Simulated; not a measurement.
# The cost of calculations on LiSiNHTe

LiSiNHTe has 5 atoms, and is taken here as neutral and with spin multiplicity 2. A run at the r²SCAN-D4/def2-SVP level (72 basis functions) took 4.8 s, on 1 thread of an Arm Neoverse V1. Every run below took under ten seconds.

Neighbour distances include: Si–Te 2.64 Å, N–Te 2.17 Å, Li–Te 2.76 Å, Si–N 1.74 Å. Single points, computed with an electronic-structure code. Settings: unrestricted. Hardware for each run: 1 thread of an Arm Neoverse V1.
- r²SCAN-D4 (def2-SVP, 72 functions; no search from other starts; core potential): 4.8 s; energy −620.29250 hartree
- HF (STO-3G, 47 functions): 1.7 s; energy −6894.43224 hartree

No cost ratio is given, since the runs differ in settings.

The r²SCAN-D4/def2-SVP run was launched with `dft run input.yaml --threads 1 --pin off --max-ram 2610MiB --events-out events.jsonl --progress --plain --runs-dir runs`.

Times are wall-clock times, each measured once on a host shared with other jobs, which makes it rough. The program was a development build of December 2026, and later builds may differ in speed. Unless noted, its times include a search for a lower state from other starts. The results hold for the settings shown, and need not be converged.
